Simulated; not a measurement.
The cost of calculations on BaAs3

The system is a crystal of composition BaAs3. A relaxation of cell and atoms at the r²SCAN level (8 atoms, 4×4×4 k mesh) finished in 42 s, on 1 thread of a virtual AMD Turin (Zen 5). Every run below took under five minutes.

Starting cell: 8 atoms, space group Pm-3n, edges of 6.131 Å, angles of 90°, 28.80 Å³ per atom. Relaxations of cell and atoms, run with an electronic-structure code. Settings: no spin polarisation.

Method  Basis        k mesh  Relaxed volume (Å³/atom)  Gap (eV)  Wall time  Hardware
PBE     PAW, 420 eV  6×6×6   25.70                     none      1.8 min    1 thread, Intel Xeon Platinum 8259CL (Cascade Lake)
r²SCAN  PAW, 500 eV  4×4×4   25.87                     none      42 s       1 thread, virtual AMD Turin (Zen 5)

No ratio is drawn from the two times, since the runs differ in hardware and settings.

The r²SCAN run was launched with:
    dft run input.yaml --threads 1 --pin off --max-ram 3072MiB --backend cpu --events-out ev --progress --plain --runs-dir out

Each time is the wall time of a single run on a host shared with other jobs, which makes it rough. The times of the program are those of a development build of December 2026. The results hold for the settings shown, and need not be converged.
